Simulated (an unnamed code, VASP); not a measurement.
# CdCP2: results and run times by method

The system is a crystal of composition CdCP2. A run at the HSE06 level (8 atoms, 4×4×4 k mesh) finished in 1.7 min in the unnamed code, on one NVIDIA H100 GPU and 2 threads of an AMD EPYC 7R13 (Zen 3).

Cell: 8 atoms, space group I-42d, edges of 5.725 Å, angles of 122.6°, 122.6° and 85.5°, 15.87 Å³ per atom. Single points with forces, stress and bands on a path, run with the unnamed code. Settings: no spin polarisation.

| Method | Basis | k mesh | Gap (eV) | Pressure (GPa) | Largest force (eV/Å) | Wall time | Hardware | Notes |
| --- | --- | --- | --- | --- | --- | --- | --- | --- |
| PBE | PAW, 420 eV | 6×6×6 | 0.10 | 1.5 | 0.036 | 13 s | 2 threads, AMD EPYC 7R13 (Zen 3) |  |
| r²SCAN | PAW, 500 eV | 6×6×6 | 0.31 | 0.0 | 0.002 | 14 s | 2 threads, AMD EPYC 7R13 (Zen 3) | also fields on a grid |
| HSE06 | PAW, 420 eV | 4×4×4 | 0.74 | −1.3 | 0.112 | 1.7 min | 1 × NVIDIA H100 + 2 threads, AMD EPYC 7R13 (Zen 3) |  |

No ratio to PBE is drawn for r²SCAN or HSE06, since the runs differ in hardware or settings.

Starting cell: 8 atoms, space group I-42d, edges of 5.758 Å, angles of 122.8°, 122.8° and 85.2°, 16.11 Å³ per atom. Relaxation of cell and atoms, computed with VASP 6.6.1. Settings: plane waves to 600 eV with PAW (C, Cd, P); a 6×6×6 k mesh; no spin polarisation. Result: relaxed volume 15.85 Å³/atom, gap 0.30 eV.

r²SCAN includes a first step with PBE.

Each step of the r²SCAN (VASP) run was launched with `mpirun -np 1 vasp_std > vasp.out`.

Each time is the wall time of a single run on a host shared with other jobs, which makes it rough. Other jobs may have used the GPU too. The times of the unnamed code are those of a development build of December 2026. Gaps are read on the k mesh, which can miss the band edges. Results belong to these settings; their convergence is not shown here.
